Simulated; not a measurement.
# The cost of calculations on C2H4AlP

C2H4AlP has 8 atoms, and is taken here as neutral and with spin multiplicity 1. A run at the r²SCAN-D4/def2-SVP level (84 basis functions) finished in 2.4 s, on 2 threads of an Intel Xeon at 2.5 GHz (Skylake/Cascade Lake). Every run below took under ten seconds.

Neighbour distances include: Al–P 2.34 Å, C–P 1.70 Å, Al–C 2.00 to 2.41 Å, C–C 1.51 Å. Single points, computed with an electronic-structure code. Each one ran with 2 threads of an Intel Xeon at 2.5 GHz (Skylake/Cascade Lake).

| Method | Basis | Energy (hartree) | HOMO–LUMO gap (eV) | Wall time | Notes |
| --- | --- | --- | --- | --- | --- |
| r²SCAN-D4 | def2-SVP (84 functions) | −662.01243 | 3.10 | 2.4 s | no search from other starts |
| HF | STO-3G (32 functions) | −652.98985 | – | 0.35 s |  |

No cost ratio is given, since the runs differ in settings.

The r²SCAN-D4/def2-SVP run was launched with `dft run input.yaml --threads 2 --pin off --max-ram 4350MiB --events-out events.jsonl --progress --plain --runs-dir runs`.

Times are wall-clock times, each measured once on a host shared with other jobs, which makes it rough. The times of the program are those of a development build of December 2026. Unless noted, its times include a search for a lower state from other starts. The results hold for the settings shown, and need not be converged.
